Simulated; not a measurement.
# AgZn32O32 at 2 levels of theory: results, times and hardware

The system is a supercell of composition AgZn32O32 with a charge of +1 per cell. A run at the HSE06 level (65 atoms, 1×1×1 shifted k mesh) needed 17 s, on one NVIDIA GB200 GPU and 8 threads of an Arm Neoverse V2. Every run below took under a minute.

Cell: 65 atoms, edges of 9.097 Å, angles of 90°, 11.58 Å³ per atom. Single point with forces, populations and analysis of states, run with an electronic-structure code. Settings: plane waves to 420 eV with PAW; a 1×1×1 shifted k mesh; no spin polarisation; symmetry off. HSE06 took 17 s on one NVIDIA GB200 GPU and 8 threads of an Arm Neoverse V2. Result: gap 3.31 eV, largest force 0.266 eV/Å.

Starting cell: 65 atoms, edges of 9.097 Å, angles of 90°, 11.58 Å³ per atom. Its atoms' positions may differ from those above. Relaxation of the atoms, computed with an electronic-structure code. Further output: populations. Settings: plane waves to 420 eV with PAW; a 1×1×1 shifted k mesh; no spin polarisation; symmetry off. PBEsol took 11 s on one NVIDIA GB200 GPU and 8 threads of an Arm Neoverse V2. Result: gap 1.78 eV.

The HSE06 run was launched with `dft run in.yaml --threads 8 --pin off --max-ram 118750MiB --runs-dir r --events-out ev --progress --plain --backend cuda --devices 0, --max-vram 170GiB`.

Each time is the wall time of a single run on a host shared with other jobs, which makes it rough. Other jobs may have used the GPU too. The times of the program are those of a development build of December 2026. Gaps lie between the cell's highest filled and lowest empty level on the k mesh. The results hold for the settings shown, and need not be converged.
